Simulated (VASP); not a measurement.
# What PBE and r²SCAN cost for Ti12Al11O15

The system is an interface cell of composition Ti12Al11O15. A run at the r²SCAN+rVV10 level (38 atoms, 6×6×1 k mesh) finished in 4.6 h in VASP, with 1 MPI rank on an Intel Xeon (Emerald Rapids).

Cell: 38 atoms, edges of 4.781, 4.781 and 32.889 Å, angles of 90°, 90° and 120°. Single point with forces, stress and fields on a grid, run with VASP 6.6.1. Settings: plane waves to 520 eV with PAW (Al, O, Ti_sv); a 9×9×1 k mesh; no spin polarisation. PBE-D3(BJ) took 3.1 h with 1 MPI rank on an Intel Xeon (Emerald Rapids). Result: no gap, largest force 0.046 eV/Å.

Another structure of this composition: 38 atoms, edges of 4.754, 4.754 and 32.925 Å, angles of 90°, 90° and 120°. Single point with forces and stress, computed with VASP 6.6.1. Settings: plane waves to 580 eV with PAW (Al, O, Ti_sv); a 6×6×1 k mesh; no spin polarisation. r²SCAN+rVV10 took 4.6 h with 1 MPI rank on an Intel Xeon (Emerald Rapids). Result: no gap, largest force 0.080 eV/Å.

The time of r²SCAN+rVV10 includes a first step with PBE, which took 1.7 h.

Each step of the r²SCAN+rVV10 run was launched with `mpirun -np 1 vasp_std > vasp.out`.

Times are wall-clock times, each measured once on a host shared with other jobs, which makes it rough. Results belong to these settings; their convergence is not shown here.
